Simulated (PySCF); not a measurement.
# Timings for H3O2: M06-L, CCSD(T) and more

H3O2 has 5 atoms, and is taken here with a charge of +1 and with spin multiplicity 1. A run at the CCSD(T)/jun-cc-pV(T+d)Z level (120 basis functions) needed 80 s in PySCF, on 1 thread of an Arm Neoverse V1. Every run below took under five minutes.

Neighbour distances: O–H 0.97 Å. No bond of normal length joins HO and H2O, which come within 2.18 Å. Single points, run with PySCF 2.14.0 (with in-house routines).

| Method | Basis | Energy (hartree) | Correlation energy (hartree) | HOMO–LUMO gap (eV) | Wall time | Hardware | Notes |
| --- | --- | --- | --- | --- | --- | --- | --- |
| M06-L | ma-def2-TZVP (88 functions) | −151.75259 | – | 0.31 | 3.0 s | 1 thread, AMD EPYC 7B13 (Zen 3) | density fitting |
| HF | jun-cc-pV(T+d)Z (120 functions) | −150.96939 | – | 10.42 | 0.37 s | 1 thread, Arm Neoverse V1 | density fitting |
| B3LYP-D3(BJ) | ma-def2-TZVP (88 functions) | −151.77207 | – | 2.52 | 0.80 s | 1 thread, AMD EPYC 7B13 (Zen 3) | density fitting |
| HSE06 | ma-def2-TZVP (88 functions) | −151.61219 | – | 2.34 | 2.0 s | 1 thread, AMD EPYC 7B13 (Zen 3) | density fitting |
| PBE0-D3(BJ) | jun-cc-pV(T+d)Z (120 functions) | −151.59761 | – | 3.16 | 1.1 s | 1 thread, AMD EPYC 7B13 (Zen 3) | density fitting |
| MP2 | jun-cc-pV(T+d)Z (120 functions) | −151.46278 | −0.49337 | – | 2.5 s | 1 thread, Arm Neoverse V1 | 2 frozen orbitals |
| CCSD(T) | jun-cc-pV(T+d)Z (120 functions) | −151.55948 | −0.59007 | – | 80 s | 1 thread, Arm Neoverse V1 | 2 frozen orbitals |

No ratio to M06-L/ma-def2-TZVP is drawn for the higher levels, since the runs differ in hardware or settings. MP2/jun-cc-pV(T+d)Z gives 84 % of the correlation energy of CCSD(T)/jun-cc-pV(T+d)Z. The T1 diagnostic reaches 0.099, so coupled cluster is less dependable here than usual.

Times are wall-clock times, each measured once on a shared host, where other jobs can slow it. Results belong to these settings; their convergence is not shown here.
